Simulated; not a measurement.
How long does r²SCAN take for BSi2H5Cl?

BSi2H5Cl (SMILES [BH3-][Si+]([SiH2])Cl) has 9 atoms, and is taken here as neutral and with spin multiplicity 2. A run at the r²SCAN-D4/def2-SVP level (93 basis functions) took 3.0 s, on 2 threads of an Intel Xeon Platinum 8259CL (Cascade Lake). Every run below took under ten seconds.

Neighbour distances include: Si–Cl 2.11 Å, Si–Si 2.25 Å, B–Si 1.99 Å, Si–H 1.47 Å. Single points, run with an electronic-structure code. Settings: unrestricted. Each run used 2 threads of an Intel Xeon Platinum 8259CL (Cascade Lake).

Method     Basis                    Energy (hartree)  Wall time  Notes
r²SCAN-D4  def2-SVP (93 functions)  −1066.54106       3.0 s      no search from other starts
HF         STO-3G (37 functions)    −1053.01265       0.42 s

No cost ratio is given, since the runs differ in settings.

The r²SCAN-D4/def2-SVP run was launched with:
    dft run input.yaml --threads 2 --pin off --max-ram 4350MiB --events-out events.jsonl --progress --plain --runs-dir runs

Each time is the wall time of a single run on a host shared with other jobs, which makes it rough. The times of the program are those of a development build of December 2026. Unless noted, its times include a search for a lower state from other starts. The results hold for the settings shown, and need not be converged.
